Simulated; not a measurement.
How long does r²SCAN take for Y2Au?

The system is a crystal of composition Y2Au. A relaxation of cell and atoms at the r²SCAN level (6 atoms, 8×8×8 k mesh) took 2.1 min, on 1 thread of a virtual AMD Turin (Zen 5).

Starting cell: 6 atoms, space group Fd-3m, edges of 6.057 Å, angles of 60°, 26.19 Å³ per atom. Relaxations of cell and atoms, run with an electronic-structure code. Settings: an 8×8×8 k mesh; no spin polarisation.

Method  Basis        Relaxed volume (Å³/atom)  Gap (eV)  Wall time  Hardware                             Notes
PBE     PAW, 420 eV  26.64                     none      53 s       1 thread, Arm Neoverse V1            also fields on a grid
r²SCAN  PAW, 500 eV  25.82                     none      2.1 min    1 thread, virtual AMD Turin (Zen 5)

No cost ratio is given, since the runs differ in hardware and settings.

The r²SCAN run was launched with:
    dft run input.yaml --threads 1 --pin off --max-ram 3072MiB --backend cpu --events-out ev --progress --plain --runs-dir out

Each time is the wall time of a single run on a host shared with other jobs, which makes it rough. The times of the program are those of a development build of December 2026. The results hold for the settings shown, and need not be converged.
